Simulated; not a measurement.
What PBE and HSE06 cost for Si24CO47

The system is a supercell of composition Si24CO47. A run at the HSE06 level (72 atoms, 1×1×1 k mesh) needed 65 s, on 8 threads of an Intel Xeon 6975P-C (Granite Rapids), building on an earlier run. Every run below took under five minutes.

Cell: 72 atoms, edges of 10.042, 10.042 and 11.019 Å, angles of 90°, 90° and 120°, 13.36 Å³ per atom. Single points with forces, run with an electronic-structure code. Settings: a 1×1×1 k mesh; spin-polarised; total moment held. Hardware for each run: 8 threads of an Intel Xeon 6975P-C (Granite Rapids).

Method  Basis                         Gap (eV)  Largest force (eV/Å)  Net moment (μB)  Wall time  Notes
PBE     PAW (an earlier set), 420 eV  2.14      0.009                 2.00             2.4 s      started from an earlier run
r²SCAN  PAW (an earlier set), 500 eV  3.06      0.345                 2.00             11 s
HSE06   PAW (an earlier set), 420 eV  4.05      0.457                 2.00             65 s       started from an earlier run; also populations, field gradients and analysis of states

No ratio to PBE is drawn for r²SCAN or HSE06, since the runs differ in settings. The gap is 1.91 eV wider with HSE06 than with PBE.

The HSE06 run was launched with:
    dft run input.yaml --threads 8 --pin off --max-ram 18841MiB --backend cpu --events-out ev --progress --plain --runs-dir out

Each time is the wall time of a single run on a host shared with other jobs, which makes it rough. The program was a development build of December 2026, and later builds may differ in speed. With spin, its times can include a search for a lower state. Gaps lie between the cell's highest filled and lowest empty level on the k mesh. The 1×1×1 mesh is coarse, and a denser one would cost more. Results belong to these settings; their convergence is not shown here.
